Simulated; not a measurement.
# LaPtSi: results and run times by method

The system is a crystal of composition LaPtSi. A relaxation of cell and atoms at the r²SCAN level (6 atoms, 12×12×12 k mesh) finished in 7.1 min, on 4 threads of an Arm Neoverse N1. Every run below took under ten minutes.

Starting cell: 6 atoms, space group I4_1md, edges of 7.905 Å, angles of 148.7°, 148.7° and 44.9°, 22.20 Å³ per atom. Relaxations of cell and atoms, run with an electronic-structure code. Settings: no spin polarisation.
- PBE (plane waves to 420 eV with PAW; 12×12×12 mesh): 2.2 min on 4 threads of an Intel Xeon at 2.7 GHz; relaxed volume 22.37 Å³/atom, no gap
- PBEsol (plane waves to 420 eV with PAW; 16×16×16 mesh; also fields on a grid): 2.7 min on 8 threads of an Arm Neoverse V2; relaxed volume 21.59 Å³/atom, no gap
- r²SCAN (plane waves to 500 eV with PAW; 12×12×12 mesh; also fields on a grid): 7.1 min on 4 threads of an Arm Neoverse N1; relaxed volume 22.23 Å³/atom, no gap

No ratio to PBE is drawn for r²SCAN, since the runs differ in hardware and settings.

The r²SCAN run was launched with `dft run input.yaml --threads 4 --pin off --max-ram 10240MiB --backend cpu --events-out ev --progress --plain --runs-dir out`.

Each time is the wall time of a single run on a shared host, where other jobs can slow it. The program was a development build of December 2026, and later builds may differ in speed. The results hold for the settings shown, and need not be converged.
